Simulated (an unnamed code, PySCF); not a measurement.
C4H12N2 at 11 levels of theory: results, times and hardware

C4H12N2 has 18 atoms, and is taken here with a charge of +1 and with spin multiplicity 2. A run at the CCSD(T)/def2-TZVPP level (354 basis functions) took 3.6 min in the unnamed code, on one NVIDIA H100 GPU and 2 threads of an AMD EPYC 7R13 (Zen 3).

Neighbour distances: C–N 1.45 to 1.46 Å, C–C 1.52 to 1.54 Å, N–H 1.01 Å, C–H 1.09 to 1.10 Å. Single points, computed with the unnamed code. Settings: unrestricted. Each one ran with one NVIDIA H100 GPU and 2 threads of an AMD EPYC 7R13 (Zen 3).

Method     Basis                       Energy (hartree)  Correlation energy (hartree)  Wall time  Notes
PBE-D4     def2-TZVPP (354 functions)  −268.60642        –                             24 s
r²SCAN-D4  def2-TZVPP (354 functions)  −268.79185        –                             26 s
B3LYP-D4   def2-TZVPP (354 functions)  −268.97075        –                             30 s
PBE0-D4    def2-TZVPP (354 functions)  −268.62903        –                             28 s
ωB97M-V    def2-TZVPP (354 functions)  −268.79385        –                             39 s
B2PLYP     def2-TZVPP (354 functions)  −268.68914        –                             30 s       6 frozen orbitals
MP2        def2-QZVPP (702 functions)  −268.34230        −1.16001                      35 s       6 frozen orbitals
CCSD(T)    def2-TZVPP (354 functions)  −268.37030        −1.20043                      3.6 min    6 frozen orbitals

No ratio to PBE-D4/def2-TZVPP is drawn for the higher levels, because of different settings or searches for a lower state. A busy host probably lengthened these runs.

Another geometry was used too. Neighbour distances: C–N 1.45 to 1.46 Å, C–C 1.53 to 1.55 Å, N–H 1.01 to 1.02 Å, C–H 1.09 to 1.10 Å. Single points, computed with PySCF 2.14.0. Settings: 6-31G* (108 functions); unrestricted. Each run used 1 thread of an Arm Neoverse V1.

Method  Energy (hartree)
PBE     −268.47515
r²SCAN  −268.66411
PBE0    −268.50455

The CCSD(T)/def2-TZVPP run was launched with:
    dft run in.yaml --threads 2 --pin off --events-out ev --progress --plain --max-ram 32768MiB --backend cuda --devices 0, --max-vram 18GiB

Each time is the wall time of a single run on a shared host, where other jobs can slow it. Other jobs may have used the GPU too. The times of the unnamed code are those of a development build of December 2026. Unless noted, its times include a search for a lower state from other starts. The results hold for the settings shown, and need not be converged.
